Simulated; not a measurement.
# How long does CCSD(T) take for C2HLiN?

C2HLiN has 5 atoms, and is taken here as neutral and with spin multiplicity 2. A run at the CCSD(T)/def2-TZVP level (113 basis functions) finished in 36 s, on 1 thread of an Arm Neoverse V1.

Neighbour distances include: C–N 1.20 Å, C–C 1.36 Å, Li–N 2.15 Å, Li–C 1.95 to 2.03 Å. Single points, run with an electronic-structure code. Settings: unrestricted. Hardware for each run: 1 thread of an Arm Neoverse V1.

| Method | Basis | Energy (hartree) | Correlation energy (hartree) | Dipole (D) | Wall time | Notes |
| --- | --- | --- | --- | --- | --- | --- |
| PBE0 | def2-TZVPD (137 functions) | −138.89026 | – | 4.22 | 5.7 s | also forces |
| CCSD(T) | def2-TZVP (113 functions) | −138.76941 | −0.55372 | – | 36 s | 3 frozen orbitals |

No cost ratio is given, since the runs differ in settings.

The CCSD(T)/def2-TZVP run was launched with `dft run input.yaml --threads 1 --pin off --max-ram 2610MiB --events-out events.jsonl --progress --plain --runs-dir runs`.

Times are wall-clock times, each measured once on a host shared with other jobs, which makes it rough. The times of the program are those of a development build of December 2026. Unless noted, its times include a search for a lower state from other starts. The results hold for the settings shown, and need not be converged.
